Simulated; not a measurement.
# What r²SCAN and CCSD(T) cost for SnSeSF

SnSeSF (SMILES [F][Sn]=[Se]=S) has 4 atoms, and is taken here as neutral and with spin multiplicity 2. A run at the CCSD(T)/def2-SVP level (90 basis functions) needed 29 s, on 2 threads of an Arm Neoverse V1. Every run below took under a minute.

Neighbour distances: Sn–Se 2.68 Å, Sn–F 1.96 Å, Se–S 2.15 Å. Single points, computed with an electronic-structure code. Settings: unrestricted; core potential. Each one ran with 2 threads of an Arm Neoverse V1.
- MP2 (def2-TZVPP, 171 functions; 19 frozen orbitals): 28 s; energy −3111.25634 hartree, correlation energy −0.96565 hartree
- CCSD(T) (def2-SVP, 90 functions; 19 frozen orbitals): 29 s; energy −3110.36733 hartree, correlation energy −0.65518 hartree

No cost ratio is given, since the runs differ in settings.

Another geometry was used too. Neighbour distances: Sn–Se 2.62 Å, Sn–F 2.03 Å, Se–S 2.11 Å. Single point, computed with an electronic-structure code. Settings: def2-SVP (90 functions); unrestricted; no search from other starts; core potential. r²SCAN-D4 took 4.2 s on 2 threads of an Arm Neoverse V1. Result: energy −3113.45001 hartree.

The CCSD(T)/def2-SVP run was launched with `dft run input.yaml --threads 2 --pin off --max-ram 4350MiB --events-out events.jsonl --progress --plain --runs-dir runs`.

Each time is the wall time of a single run on a shared host, where other jobs can slow it. The times of the program are those of a development build of December 2026. Unless noted, its times include a search for a lower state from other starts. Results belong to these settings; their convergence is not shown here.
